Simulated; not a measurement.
# What PBE and CCSD(T) cost for CH2LiO2

CH2LiO2 (SMILES O=CO.[Li+]) has 6 atoms, and is taken here with a charge of +1 and with spin multiplicity 1. A run at the CCSD(T)/def2-TZVPPD level (173 basis functions) needed 25 s, on 2 threads of an Arm Neoverse V2.

Neighbour distances: C–O 1.22 to 1.29 Å, O–H 0.97 Å, C–H 1.09 Å. No bond of normal length joins Li and CH2O2, which come within 2.65 Å. Single points, computed with an electronic-structure code. Settings: def2-TZVPPD (173 functions). Hardware for each run: 2 threads of an Arm Neoverse V2.

| Method | Energy (hartree) | Correlation energy (hartree) | HOMO–LUMO gap (eV) | Wall time | Notes |
| --- | --- | --- | --- | --- | --- |
| PBE-D4 | −196.94331 | – | – | 1.5 s |  |
| r²SCAN-D4 | −197.07034 | – | – | 2.5 s |  |
| B3LYP-D4 | −197.17883 | – | – | 2.0 s |  |
| PBE0-D4 | −196.94385 | – | 7.29 | 1.6 s |  |
| ωB97M-V | −197.10316 | – | – | 6.0 s |  |
| CCSD(T) | −196.81768 | −0.69221 | – | 25 s | 3 frozen orbitals |

At the same numerical settings on the same kind of machine, r²SCAN-D4 took about 1.7 times as long as PBE-D4, ωB97M-V about 4.0 times and CCSD(T) about 16 times.

The CCSD(T) run was launched with `dft run in.yaml --threads 2 --pin off --events-out ev --progress --plain --max-ram 5222MiB`.

Times are wall-clock times, each measured once on a host shared with other jobs, which makes it rough. The program was a development build of December 2026, and later builds may differ in speed. Unless noted, its times include a search for a lower state from other starts. The results hold for the settings shown, and need not be converged.
